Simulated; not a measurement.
# Li7H7: results and run times by method

Li7H7 has 14 atoms, and is taken here with a charge of +1 and with spin multiplicity 2. A run at the CCSD(T)/def2-TZVP level (140 basis functions) took 84 s, on 4 threads of an Intel Xeon at 2.5 GHz, building on an earlier run. Every run below took under five minutes.

Neighbour distances: Li–Li 2.50 to 3.18 Å, Li–H 1.72 to 1.95 Å, H–H 0.76 Å. No bond of normal length joins Li7H5 and H2, which come within 2.06 Å. Single points, computed with an electronic-structure code. Settings: def2-TZVP (140 functions); unrestricted; no search from other starts; started from an earlier run. Each one ran with 4 threads of an Intel Xeon at 2.5 GHz.
- PBE-D4 (also forces): 4.8 s; energy −56.53933 hartree
- r²SCAN-D4: 6.5 s; energy −56.68396 hartree
- B3LYP-D4: 6.0 s; energy −56.81499 hartree
- PBE0-D4: 5.5 s; energy −56.58171 hartree
- ωB97M-V: 23 s; energy −56.62359 hartree
- CCSD(T) (no frozen orbitals): 84 s; energy −56.55857 hartree, correlation energy −0.43910 hartree

No ratio to PBE-D4 is drawn for the higher levels, since the runs differ in settings.

The CCSD(T) run was launched with `dft run in.yaml --threads 4 --pin off --events-out ev --progress --plain --max-ram 3916MiB`.

Times are wall-clock times, each measured once on a shared host, where other jobs can slow it. The program was a development build of December 2026, and later builds may differ in speed. Results belong to these settings; their convergence is not shown here.
